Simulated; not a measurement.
The cost of calculations on SnO2

The system is a periodic cell of composition SnO2. A run at the HSE06 level (96 atoms, 1×1×1 k mesh) finished in 41 s, on one NVIDIA H100 GPU and 4 threads of an AMD EPYC 7R13 (Zen 3).

Cell: 96 atoms, space group P4_2/mnm, edges of 11.626, 11.626 and 13.654 Å, angles of 54°, 54° and 71.9°, 12.58 Å³ per atom. Single points with forces and stress, run with an electronic-structure code. Settings: no spin polarisation. Each run used one NVIDIA H100 GPU and 4 threads of an AMD EPYC 7R13 (Zen 3).

Method  Basis                         k mesh         Gap (eV)  Pressure (GPa)  Largest force (eV/Å)  Wall time
PBE     PAW (an earlier set), 420 eV  1×1×1 shifted  1.26      −0.1            0.026                 1.7 s
r²SCAN  PAW (an earlier set), 500 eV  1×1×1          1.33      −8.0            0.085                 3.2 s
HSE06   PAW (an earlier set), 420 eV  1×1×1          2.40      −9.2            0.147                 41 s

No ratio to PBE is drawn for r²SCAN or HSE06, since the runs differ in settings.

Each time is the wall time of a single run on a shared host, where other jobs can slow it. Other jobs may have used the GPU too. The program was a development build of December 2026, and later builds may differ in speed. Gaps are read on the k mesh, which can miss the band edges. Results belong to these settings; their convergence is not shown here.
